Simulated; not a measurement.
# NH3SO2: results and run times by method

NH3SO2 (SMILES N[SH](=O)=O) has 7 atoms, and is taken here as neutral and with spin multiplicity 1. A run at the CCSD(T)/def2-TZVP level (148 basis functions) finished in 23 s, on 2 threads of an Arm Neoverse V2.

Neighbour distances: S–O 1.45 Å, N–S 1.65 Å, S–H 1.37 Å, N–H 1.01 Å. Single points, run with an electronic-structure code. Each run used 2 threads of an Arm Neoverse V2.

| Method | Basis | Energy (hartree) | Correlation energy (hartree) | HOMO–LUMO gap (eV) | Dipole (D) | Wall time | Notes |
| --- | --- | --- | --- | --- | --- | --- | --- |
| PBE0 | def2-TZVPD (190 functions) | −604.92044 | – | 8.95 | 4.62 | 3.9 s | also forces |
| CCSD(T) | def2-TZVP (148 functions) | −604.42782 | −0.91815 | – | – | 23 s | 8 frozen orbitals |

No cost ratio is given, since the runs differ in settings.

Another geometry was used too. Neighbour distances: S–O 1.42 Å, N–S 1.65 Å, S–H 1.40 Å, N–H 1.00 Å. Single point, run with an electronic-structure code. Settings: def2-SVP (75 functions); no search from other starts. r²SCAN-D4 took 0.92 s on 2 threads of an Arm Neoverse V2. Result: energy −604.69646 hartree.

The CCSD(T)/def2-TZVP run was launched with `dft run input.yaml --threads 2 --pin off --max-ram 4350MiB --events-out events.jsonl --progress --plain --runs-dir runs`.

Each time is the wall time of a single run on a host shared with other jobs, which makes it rough. The program was a development build of December 2026, and later builds may differ in speed. Unless noted, its times include a search for a lower state from other starts. The results hold for the settings shown, and need not be converged.
